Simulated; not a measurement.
# ZnGaSi2H3 at 2 levels of theory: results, times and hardware

ZnGaSi2H3 has 7 atoms, and is taken here as neutral and with spin multiplicity 1. A run at the r²SCAN-D4/def2-SVP level (114 basis functions) finished in 1.9 s, on 2 threads of an Intel Xeon 6975P-C (Granite Rapids).

Neighbour distances include: Zn–Ga 2.75 Å, Ga–Si 2.48 to 2.89 Å, Zn–Si 2.51 Å, Si–Si 2.41 Å. No bond of normal length joins ZnGaSi2H2 and H, which come within 1.96 Å. Single points, computed with an electronic-structure code. Each run used 2 threads of an Intel Xeon 6975P-C (Granite Rapids).

| Method | Basis | Energy (hartree) | HOMO–LUMO gap (eV) | Wall time | Notes |
| --- | --- | --- | --- | --- | --- |
| r²SCAN-D4 | def2-SVP (114 functions) | −4284.14856 | 0.50 | 1.9 s | no search from other starts |
| HF | STO-3G (57 functions) | −4230.85358 | – | 6.3 s |  |

No cost ratio is given, since the runs differ in settings.

The r²SCAN-D4/def2-SVP run was launched with `dft run input.yaml --threads 2 --pin off --max-ram 4350MiB --events-out events.jsonl --progress --plain --runs-dir runs`.

Times are wall-clock times, each measured once on a shared host, where other jobs can slow it. The program was a development build of December 2026, and later builds may differ in speed. Unless noted, its times include a search for a lower state from other starts. The results hold for the settings shown, and need not be converged.
